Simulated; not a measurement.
# The cost of calculations on C4H4BrClO

C4H4BrClO (SMILES CC(=O)C(Br)=CCl) has 11 atoms, and is taken here as neutral and with spin multiplicity 1. A run at the CCSD(T)/def2-SVP level (140 basis functions) took 38 s, on 4 threads of an Arm Neoverse V1.

Neighbour distances include: C–Br 1.91 Å, C–Cl 1.73 Å, C–O 1.21 Å, C–C 1.35 to 1.51 Å. Single points, computed with an electronic-structure code. Hardware for each run: 4 threads of an Arm Neoverse V1.

| Method | Basis | Energy (hartree) | Correlation energy (hartree) | Wall time | Notes |
| --- | --- | --- | --- | --- | --- |
| MP2 | def2-TZVPP (301 functions) | −3261.97993 | −1.34048 | 12 s | 19 frozen orbitals |
| CCSD(T) | def2-SVP (140 functions) | −3261.06145 | −1.15960 | 38 s | 19 frozen orbitals |

No cost ratio is given, since the runs differ in settings.

Another geometry was used too. Neighbour distances include: C–Br 1.90 Å, C–Cl 1.70 Å, C–O 1.21 Å, C–C 1.34 to 1.50 Å. Single point, run with an electronic-structure code. Settings: def2-SVP (140 functions); no search from other starts. r²SCAN-D4 took 2.3 s on 4 threads of an Arm Neoverse V1. Result: energy −3263.59000 hartree.

The CCSD(T)/def2-SVP run was launched with `dft run input.yaml --threads 4 --pin off --max-ram 7830MiB --events-out events.jsonl --progress --plain --runs-dir runs`.

Times are wall-clock times, each measured once on a host shared with other jobs, which makes it rough. The times of the program are those of a development build of December 2026. Unless noted, its times include a search for a lower state from other starts. The results hold for the settings shown, and need not be converged.
